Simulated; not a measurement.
# V3Os at 2 levels of theory: results, times and hardware

The system is a crystal of composition V3Os. A relaxation of cell and atoms at the r²SCAN level (4 atoms, 14×14×14 k mesh) took 59 s, on 1 thread of an Intel Xeon Platinum 8488C (Sapphire Rapids).

Starting cell: 4 atoms, space group Fm-3m, edges of 4.222 Å, angles of 60°, 13.31 Å³ per atom. Relaxations of cell and atoms, run with an electronic-structure code. Settings: a 14×14×14 k mesh; no spin polarisation.
- PBE (plane waves to 420 eV with PAW): 37 s on 1 thread of an Arm Neoverse V2; relaxed volume 13.46 Å³/atom, no gap
- r²SCAN (plane waves to 500 eV with PAW): 59 s on 1 thread of an Intel Xeon Platinum 8488C (Sapphire Rapids); relaxed volume 13.25 Å³/atom, no gap

No ratio is drawn from the two times, since the runs differ in hardware and settings.

The r²SCAN run was launched with `dft run input.yaml --threads 1 --pin off --max-ram 2560MiB --backend cpu --events-out ev --progress --plain --runs-dir out`.

Each time is the wall time of a single run on a shared host, where other jobs can slow it. The times of the program are those of a development build of December 2026. Results belong to these settings; their convergence is not shown here.
